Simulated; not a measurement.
# Timings for YCu5: PBE, r²SCAN and more

The system is a crystal of composition YCu5. A relaxation of cell and atoms at the r²SCAN level (6 atoms, 12×12×10 k mesh) needed 8.0 min, on 1 thread of an Arm Neoverse V1. Every run below took under ten minutes.

Starting cell: 6 atoms, space group P6/mmm, edges of 5.005, 5.005 and 4.097 Å, angles of 90°, 90° and 120°, 14.81 Å³ per atom. Relaxations of cell and atoms, computed with an electronic-structure code. Settings: a 12×12×10 k mesh; no spin polarisation. Each run used 1 thread of an Arm Neoverse V1.

| Method | Basis | Relaxed volume (Å³/atom) | Gap (eV) | Wall time |
| --- | --- | --- | --- | --- |
| PBE | PAW, 420 eV | 15.04 | none | 3.6 min |
| PBEsol | PAW, 420 eV | 14.27 | none | 3.5 min |
| r²SCAN | PAW, 500 eV | 14.54 | none | 8.0 min |

No ratio to PBE is drawn for r²SCAN, since the runs differ in settings.

The r²SCAN run was launched with `dft run input.yaml --threads 1 --pin off --max-ram 2560MiB --backend cpu --events-out ev --progress --plain --runs-dir out`.

Each time is the wall time of a single run on a host shared with other jobs, which makes it rough. The program was a development build of December 2026, and later builds may differ in speed. The results hold for the settings shown, and need not be converged.
